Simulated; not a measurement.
# What r²SCAN and CCSD(T) cost for C4H7ClGe

C4H7ClGe (SMILES ClC=CC=[CH][GeH3]) has 13 atoms, and is taken here as neutral and with spin multiplicity 1. A run at the CCSD(T)/def2-SVP level (141 basis functions) finished in 16 s, on 2 threads of an Intel Xeon 6975P-C (Granite Rapids). Every run below took under a minute.

Neighbour distances include: Ge–C 1.95 Å, C–Cl 1.73 Å, C–C 1.34 to 1.46 Å, Ge–H 1.54 Å. Single points, run with an electronic-structure code. Each one ran with 2 threads of an Intel Xeon 6975P-C (Granite Rapids).

| Method | Basis | Energy (hartree) | Correlation energy (hartree) | Wall time | Notes |
| --- | --- | --- | --- | --- | --- |
| MP2 | def2-TZVPP (312 functions) | −2691.52575 | −1.09206 | 9.6 s | 18 frozen orbitals |
| CCSD(T) | def2-SVP (141 functions) | −2690.82569 | −0.98658 | 16 s | 18 frozen orbitals |

No ratio is drawn from the two times, since the runs differ in settings.

Another geometry was used too. Neighbour distances include: Ge–C 1.94 Å, C–Cl 1.71 Å, C–C 1.33 to 1.44 Å, Ge–H 1.49 Å. Single point, run with an electronic-structure code. Settings: def2-SVP (141 functions); no search from other starts. r²SCAN-D4 took 1.6 s on 2 threads of an Intel Xeon 6975P-C (Granite Rapids). Result: energy −2693.13519 hartree, HOMO–LUMO gap 3.84 eV.

The CCSD(T)/def2-SVP run was launched with `dft run input.yaml --threads 2 --pin off --max-ram 5220MiB --events-out events.jsonl --progress --plain --runs-dir runs`.

Each time is the wall time of a single run on a host shared with other jobs, which makes it rough. The times of the program are those of a development build of December 2026. Unless noted, its times include a search for a lower state from other starts. Results belong to these settings; their convergence is not shown here.
